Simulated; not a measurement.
Timings for AgGaS2: PBEsol and PBE0

The system is a periodic cell of composition AgGaS2. A run at the PBE0 level (64 atoms, 1×1×1 k mesh) needed 38 s, on one NVIDIA GB300 GPU and 8 threads of an Arm Neoverse V2.

Cell: 64 atoms, space group P1, edges of 11.304, 11.304 and 10.496 Å, angles of 90°, 20.96 Å³ per atom. Single points with forces, populations and analysis of states, computed with an electronic-structure code. Settings: plane waves to 420 eV with PAW; a 1×1×1 k mesh; no spin polarisation. Each one ran with one NVIDIA GB300 GPU and 8 threads of an Arm Neoverse V2.

Method  Gap (eV)  Largest force (eV/Å)  Wall time  Notes
PBEsol  0.85      3.160                 3.9 s      also stress
PBE0    2.81      3.272                 38 s

No cost ratio is given, since the runs differ in settings. The gap is 1.96 eV wider with PBE0 than with PBEsol. The forces show that the atoms are well away from equilibrium.

Times are wall-clock times, each measured once on a shared host, where other jobs can slow it. Other jobs may have used the GPU too. The times of the program are those of a development build of December 2026. Gaps are read on the k mesh, which can miss the band edges. The results hold for the settings shown, and need not be converged.
